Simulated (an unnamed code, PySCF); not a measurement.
# How long does CCSD(T) take for C6H5NO?

C6H5NO (SMILES N#CCC1C=CC1=O) has 13 atoms, and is taken here as neutral and with spin multiplicity 1. A run at the CCSD(T)/def2-SVP level (137 basis functions) took 44 s in the unnamed code, on 2 threads of an Arm Neoverse V2.

Neighbour distances: C–O 1.19 Å, C–N 1.14 Å, C–C 1.34 to 1.56 Å, C–H 1.07 to 1.09 Å. NMR calculations with field gradients, computed with PySCF 2.14.0 (with in-house routines). Settings: pcSseg-1 (161 functions); density fitting. Hardware for each run: 1 thread of an Arm Neoverse V2.

| Method | Mean C shielding (ppm) | Mean H shielding (ppm) | HOMO–LUMO gap (eV) | Notes |
| --- | --- | --- | --- | --- |
| KT2 | 72.5 | 26.89 | 3.44 | also a triplet excitation |
| PBE0 | 66.4 | 26.96 | 5.78 |  |

Another geometry was used too. Neighbour distances: C–O 1.20 Å, C–N 1.16 Å, C–C 1.35 to 1.57 Å, C–H 1.09 to 1.10 Å. Single points, computed with the unnamed code. Each one ran with 2 threads of an Arm Neoverse V2.

| Method | Basis | Energy (hartree) | Correlation energy (hartree) | Wall time | Notes |
| --- | --- | --- | --- | --- | --- |
| MP2 | def2-TZVPP (318 functions) | −360.85428 | −1.35025 | 16 s | 8 frozen orbitals |
| CCSD(T) | def2-SVP (137 functions) | −360.28826 | −1.19691 | 44 s | 8 frozen orbitals |

No cost ratio is given, since the runs differ in settings.

Neighbour distances: C–O 1.19 Å, C–N 1.14 Å, C–C 1.34 to 1.56 Å, C–H 1.07 to 1.09 Å. Single point, computed with the unnamed code. Settings: def2-SVP (137 functions); no search from other starts. r²SCAN-D4 took 2.8 s on 2 threads of an Arm Neoverse V2. Result: energy −361.06774 hartree, HOMO–LUMO gap 3.62 eV.

The CCSD(T)/def2-SVP run was launched with `dft run input.yaml --threads 2 --pin off --max-ram 5220MiB --events-out events.jsonl --progress --plain --runs-dir runs`.

Times are wall-clock times, each measured once on a host shared with other jobs, which makes it rough. The times of the unnamed code are those of a development build of December 2026. Unless noted, its times include a search for a lower state from other starts. Results belong to these settings; their convergence is not shown here.
